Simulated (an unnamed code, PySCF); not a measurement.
# What LDA and CCSD(T) cost for C2H4F3N

C2H4F3N (SMILES NCC(F)(F)F) has 10 atoms, and is taken here as neutral and with spin multiplicity 1. A run at the CCSD(T)/def2-TZVPP level (242 basis functions) finished in 2.1 min in the unnamed code, on 4 threads of an Intel Xeon Platinum 8488C (Sapphire Rapids).

Neighbour distances include: C–F 1.33 to 1.34 Å, C–N 1.44 Å, C–C 1.51 Å, N–H 1.01 Å. Single points, run with the unnamed code. Hardware for each run: 4 threads of an Intel Xeon Platinum 8488C (Sapphire Rapids).

| Method | Basis | Energy (hartree) | Correlation energy (hartree) | HOMO–LUMO gap (eV) | Dipole (D) | Wall time | Notes |
| --- | --- | --- | --- | --- | --- | --- | --- |
| LDA | def2-TZVPP (242 functions) | −430.04482 | – | 5.99 | – | 1.1 s |  |
| BLYP-D4 | def2-TZVPP (242 functions) | −433.03530 | – | 5.84 | – | 1.4 s |  |
| B97M-V | def2-TZVPP (242 functions) | −432.98429 | – | 6.72 | – | 4.8 s |  |
| r²SCAN-D4 | def2-TZVPP (242 functions) | −432.90636 | – | 7.12 | 3.06 | 2.6 s | also forces |
| HSE06-D4 | def2-TZVPP (242 functions) | −432.64917 | – | 7.61 | – | 2.4 s |  |
| LC-ωPBE | def2-TZVPP (242 functions) | −432.86322 | – | 13.36 | – | 1.8 s |  |
| PBE0-D4 | def2-TZVPP (242 functions) | −432.66852 | – | 8.38 | – | 2.0 s |  |
| B2PLYP | def2-TZVPP (242 functions) | −432.83029 | – | – | – | 4.0 s | 6 frozen orbitals |
| MP2 | def2-QZVPP (462 functions) | −432.44585 | −1.39556 | – | – | 18 s | 6 frozen orbitals |
| RPA@PBE | def2-TZVPP (242 functions) | −432.92923 | −1.96925 | – | – | 3.5 s | 6 frozen orbitals |
| CCSD(T) | def2-TZVPP (242 functions) | −432.38208 | −1.35088 | – | – | 2.1 min | 6 frozen orbitals |

At the same numerical settings on the same kind of machine, B2PLYP/def2-TZVPP took about 3.6 times as long as LDA/def2-TZVPP, RPA@PBE/def2-TZVPP about 3.2 times and CCSD(T)/def2-TZVPP about 120 times. No ratio to LDA/def2-TZVPP is drawn for r²SCAN-D4/def2-TZVPP or MP2/def2-QZVPP, since the runs differ in settings.

Another geometry was used too. Neighbour distances include: C–F 1.33 to 1.34 Å, C–N 1.44 Å, C–C 1.51 Å, N–H 1.01 to 1.02 Å. NMR calculations, computed with PySCF 2.14.0 (with in-house routines). Settings: pcSseg-2 (272 functions); density fitting. Hardware for each run: 1 thread of an Intel Xeon Platinum 8488C (Sapphire Rapids).

| Method | Mean C shielding (ppm) | Mean H shielding (ppm) | HOMO–LUMO gap (eV) |
| --- | --- | --- | --- |
| B97-D | 85.1 | 29.44 | 5.83 |
| B3LYP | 85.4 | 29.45 | 7.39 |

The CCSD(T)/def2-TZVPP run was launched with `dft run in.yaml --threads 4 --pin off --events-out ev --progress --plain --max-ram 10444MiB`.

Each time is the wall time of a single run on a host shared with other jobs, which makes it rough. The unnamed code was a development build of December 2026, and later builds may differ in speed. Unless noted, its times include a search for a lower state from other starts. The results hold for the settings shown, and need not be converged.
